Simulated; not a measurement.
# Timings for C2H4F2Si2: BLYP, CCSD(T) and more

C2H4F2Si2 (SMILES F[SiH](F)C#C[SiH3]) has 10 atoms, and is taken here as neutral and with spin multiplicity 1. A run at the CCSD(T)/def2-TZVPP level (264 basis functions) needed 3.3 min, on 4 threads of an Arm Neoverse V2. Every run below took under five minutes.

Neighbour distances: Si–F 1.58 Å, Si–C 1.81 to 1.83 Å, C–C 1.21 Å, Si–H 1.47 to 1.48 Å. Single points, run with an electronic-structure code. Hardware for each run: 4 threads of an Arm Neoverse V2.

| Method | Basis | Energy (hartree) | Correlation energy (hartree) | HOMO–LUMO gap (eV) | Dipole (D) | Wall time | Notes |
| --- | --- | --- | --- | --- | --- | --- | --- |
| BLYP-D4 | def2-TZVPP (264 functions) | −857.48729 | – | 5.41 | – | 1.7 s |  |
| revPBE-D4 | def2-TZVPP (264 functions) | −857.31860 | – | 5.44 | – | 1.7 s |  |
| B97M-V | def2-TZVPP (264 functions) | −857.30117 | – | 5.86 | – | 8.0 s |  |
| r²SCAN-D4 | def2-TZVPP (264 functions) | −857.33812 | – | 5.86 | 2.10 | 4.3 s | also forces |
| CAM-B3LYP-D4 | def2-TZVPP (264 functions) | −857.45311 | – | 9.97 | – | 3.1 s |  |
| HSE06-D4 | def2-TZVPP (264 functions) | −856.96007 | – | 6.73 | – | 2.9 s |  |
| PBE0-D4 | def2-TZVPP (264 functions) | −856.98605 | – | 7.51 | – | 2.6 s |  |
| B2PLYP | def2-TZVPP (264 functions) | −857.11298 | – | – | – | 5.5 s | 14 frozen orbitals |
| MP2 | def2-QZVPP (488 functions) | −856.20650 | −1.11527 | – | – | 20 s | 14 frozen orbitals |
| RPA@PBE | def2-TZVPP (264 functions) | −856.63194 | −1.64995 | – | – | 4.5 s | 14 frozen orbitals |
| CCSD(T) | def2-TZVPP (264 functions) | −856.16176 | −1.10186 | – | – | 3.3 min | 14 frozen orbitals |

At the same numerical settings on the same kind of machine, B2PLYP/def2-TZVPP took about 3.2 times as long as BLYP-D4/def2-TZVPP, RPA@PBE/def2-TZVPP about 2.6 times and CCSD(T)/def2-TZVPP about 120 times. No ratio to BLYP-D4/def2-TZVPP is drawn for r²SCAN-D4/def2-TZVPP or MP2/def2-QZVPP, since the runs differ in settings.

The CCSD(T)/def2-TZVPP run was launched with `dft run in.yaml --threads 4 --pin off --events-out ev --progress --plain --max-ram 10444MiB`.

Each time is the wall time of a single run on a shared host, where other jobs can slow it. The program was a development build of December 2026, and later builds may differ in speed. Unless noted, its times include a search for a lower state from other starts. The results hold for the settings shown, and need not be converged.
